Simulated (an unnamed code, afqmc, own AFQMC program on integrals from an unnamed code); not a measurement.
How long does CCSDT(Q) take for BGeH3?

BGeH3 has 5 atoms, and is taken here as neutral and with spin multiplicity 3, which need not be its ground state. A run at the CCSDT(Q)/cc-pVTZ level (115 basis functions) finished in 38 s in the unnamed code, on one NVIDIA H100 GPU and 2 threads of an AMD EPYC 7R13 (Zen 3).

Neighbour distances: B–Ge 1.95 Å, Ge–H 1.78 Å, B–H 1.20 to 1.37 Å. Single points, computed with the unnamed code. Settings: unrestricted.

Method    Basis                       Energy (hartree)  Correlation energy (hartree)  Dipole (D)  Wall time  Hardware                                            Notes
BLYP      cc-pVTZ (115 functions)     −2103.63147       –                             –           7.0 s      1 × NVIDIA H100 + 2 threads, AMD EPYC 7R13 (Zen 3)
PBE       cc-pVTZ (115 functions)     −2103.22844       –                             –           4.5 s      1 × NVIDIA H100 + 2 threads, AMD EPYC 7R13 (Zen 3)
r²SCAN    cc-pVTZ (115 functions)     −2103.56316       –                             0.88        5.5 s      1 × NVIDIA H100 + 2 threads, AMD EPYC 7R13 (Zen 3)  also forces
HF        cc-pVTZ (115 functions)     −2101.74570       –                             –           1.9 s      1 thread, AMD EPYC 7R13 (Zen 3)
B3LYP     cc-pVTZ (115 functions)     −2103.64649       –                             –           7.5 s      1 × NVIDIA H100 + 2 threads, AMD EPYC 7R13 (Zen 3)
PBE0      cc-pVTZ (115 functions)     −2103.29024       –                             0.95        6.0 s      1 × NVIDIA H100 + 2 threads, AMD EPYC 7R13 (Zen 3)  also forces
ωB97M-V   cc-pVTZ (115 functions)     −2103.44828       –                             1.05        13 s       1 × NVIDIA H100 + 2 threads, AMD EPYC 7R13 (Zen 3)  also forces
B2PLYP    cc-pVTZ (115 functions)     −2103.14422       –                             –           6.5 s      1 × NVIDIA H100 + 2 threads, AMD EPYC 7R13 (Zen 3)  15 frozen orbitals
RPA@PBE   cc-pVTZ (115 functions)     −2102.11276       −0.39894                      –           6.5 s      1 × NVIDIA H100 + 2 threads, AMD EPYC 7R13 (Zen 3)  15 frozen orbitals
CCSD(T)   cc-pVTZ (115 functions)     −2101.98063       −0.23490                      –           16 s       1 × NVIDIA H100 + 2 threads, AMD EPYC 7R13 (Zen 3)  15 frozen orbitals; also forces
CCSD(T)   def2-QZVPP (236 functions)  −2101.99475       −0.24433                      –           10 s       1 × NVIDIA H100 + 1 thread, AMD EPYC 7R13 (Zen 3)   15 frozen orbitals
CCSDT(Q)  cc-pVTZ (115 functions)     −2101.98230       −0.23658                      –           38 s       1 × NVIDIA H100 + 2 threads, AMD EPYC 7R13 (Zen 3)  15 frozen orbitals

No ratio to PBE/cc-pVTZ is drawn for the higher levels, because of different hardware or settings or searches for a lower state. CCSDT(Q)/cc-pVTZ lies 1.67 millihartree below CCSD(T)/cc-pVTZ.

The geometry is the same as above. Single point, run with afqmc (an in-house AFQMC program). Settings: cc-pVDZ (56 functions); unrestricted; 10 correlated electrons; integrals made beforehand. AFQMC/HF (phaseless, with the HF trial state; statistical error 1.98 millihartree) result: energy −2101.87044 hartree.

The CCSDT(Q)/cc-pVTZ run was launched with:
    dft run in.yaml --threads 2 --pin off --events-out ev --progress --plain --max-ram 24576MiB --backend cuda --devices 0, --max-vram 18GiB

Times are wall-clock times, each measured once on a host shared with other jobs, which makes it rough. Other jobs may have used the GPU too. The unnamed code was a development build of December 2026, and later builds may differ in speed. Unless noted, its times include a search for a lower state from other starts. The results hold for the settings shown, and need not be converged.
